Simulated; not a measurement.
# What PBE and MP2 cost for TiHOCl3

TiHOCl3 has 6 atoms, and is taken here with a charge of +1 and with spin multiplicity 2. A run at the MP2/def2-SVP level (104 basis functions) needed 18 s, on 1 thread of an Arm Neoverse V2.

Neighbour distances: Ti–Cl 2.13 to 2.28 Å, Ti–O 1.70 Å, O–H 0.98 Å. Single points, computed with an electronic-structure code. Settings: def2-SVP (104 functions); unrestricted. Hardware for each run: 1 thread of an Arm Neoverse V2.
- PBE: 15 s; energy −2304.32590 hartree
- HF: 24 s; energy −2301.58763 hartree
- B3LYP: 12 s; energy −2305.21888 hartree
- MP2 (21 frozen orbitals): 18 s; energy −2302.49572 hartree, correlation energy −0.90810 hartree

No ratio to PBE is drawn for B3LYP or MP2, because of searches for a lower state.

The MP2 run was launched with `dft run molecule.yaml --threads 1 --pin off --max-ram 3480MiB --events-out events.jsonl --progress --plain --runs-dir runs`.

Times are wall-clock times, each measured once on a host shared with other jobs, which makes it rough. The times of the program are those of a development build of December 2026. Unless noted, its times include a search for a lower state from other starts. Results belong to these settings; their convergence is not shown here.
